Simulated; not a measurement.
# Ta3Bi2O: results and run times by method

The system is a crystal of composition Ta3Bi2O. A run at the r²SCAN level (6 atoms, 12×12×4 k mesh) needed 29 s, on 1 thread of an AMD EPYC 9R45 (Zen 5). Every run below took under five minutes.

Cell: 6 atoms, space group P3m1, edges of 3.279, 3.279 and 13.923 Å, angles of 90°, 90° and 120°, 21.61 Å³ per atom. Single points with forces and stress, computed with an electronic-structure code. Settings: a 12×12×4 k mesh; no spin polarisation. Each one ran with 1 thread of an AMD EPYC 9R45 (Zen 5).
- PBE (plane waves to 420 eV with PAW; also bands on a path, DOS, Bader charges and populations): 97 s; no gap, pressure 0.0 GPa, largest force 0.004 eV/Å
- r²SCAN (plane waves to 500 eV with PAW): 29 s; no gap, pressure −2.5 GPa, largest force 0.206 eV/Å

No ratio is drawn from the two times, since the runs differ in settings.

The r²SCAN run was launched with `dft run input.yaml --threads 1 --pin off --max-ram 2560MiB --backend cpu --events-out ev --progress --plain --runs-dir out`.

Each time is the wall time of a single run on a shared host, where other jobs can slow it. The times of the program are those of a development build of December 2026. The results hold for the settings shown, and need not be converged.
